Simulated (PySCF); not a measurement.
# How long does PBE0 take for C7H9B?

C7H9B (SMILES C#CC(=C=C)B(C)C) has 17 atoms, and is taken here as neutral and with spin multiplicity 1. An NMR calculation at the PBE0/pcSseg-1 level (181 basis functions) needed 23 s in PySCF, on 1 thread of an Arm Neoverse V1. Every run below took under five minutes.

Neighbour distances: C–C 1.20 to 1.42 Å, B–C 1.56 to 1.58 Å, C–H 1.05 to 1.09 Å. NMR calculations, computed with PySCF 2.14.0 (with in-house routines). Settings: density fitting. Each one ran with 1 thread of an Arm Neoverse V1.

| Method | Basis | Mean C shielding (ppm) | Mean H shielding (ppm) | HOMO–LUMO gap (eV) | Wall time | Notes |
| --- | --- | --- | --- | --- | --- | --- |
| KT3 | ANO-RCC-VDZP (157 functions) | 113.6 | 29.77 | 3.56 | 1.8 min |  |
| PBE0 | pcSseg-1 (181 functions) | 99.9 | 29.59 | 5.51 | 23 s | also field gradients |
| ωB97X-D | 6-31G (90 functions) | 121.6 | 30.96 | 9.16 | 12 s |  |

No ratio to KT3/ANO-RCC-VDZP is drawn for PBE0/pcSseg-1 or ωB97X-D/6-31G, since the runs differ in settings.

Times are wall-clock times, each measured once on a shared host, where other jobs can slow it. Results belong to these settings; their convergence is not shown here.
